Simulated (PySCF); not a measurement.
# The cost of calculations on C2H4B

C2H4B (SMILES BC=[CH+]) has 7 atoms, and is taken here with a charge of +1 and with spin multiplicity 1. A run at the ωB97X-D3(BJ)/def2-TZVP level (117 basis functions) needed 5.4 s in PySCF, on 1 thread of an AMD EPYC.

Neighbour distances: C–C 1.23 Å, B–C 1.60 Å, C–H 1.07 to 1.09 Å, B–H 1.16 Å. Single points, run with PySCF 2.14.0 (with in-house routines). Settings: density fitting. Each one ran with 1 thread of an AMD EPYC.
- M06-L (aug-pcseg-1, 105 functions): 12 s; energy −102.99787 hartree, HOMO–LUMO gap 3.49 eV
- M06-2X (6-31G, 35 functions): 3.0 s; energy −102.95458 hartree, HOMO–LUMO gap 7.88 eV
- ωB97X-D3(BJ) (def2-TZVP, 117 functions): 5.4 s; energy −103.12345 hartree, HOMO–LUMO gap 10.29 eV

No ratio to M06-L/aug-pcseg-1 is drawn for M06-2X/6-31G or ωB97X-D3(BJ)/def2-TZVP, since the runs differ in settings.

Times are wall-clock times, each measured once on a host shared with other jobs, which makes it rough. The results hold for the settings shown, and need not be converged.
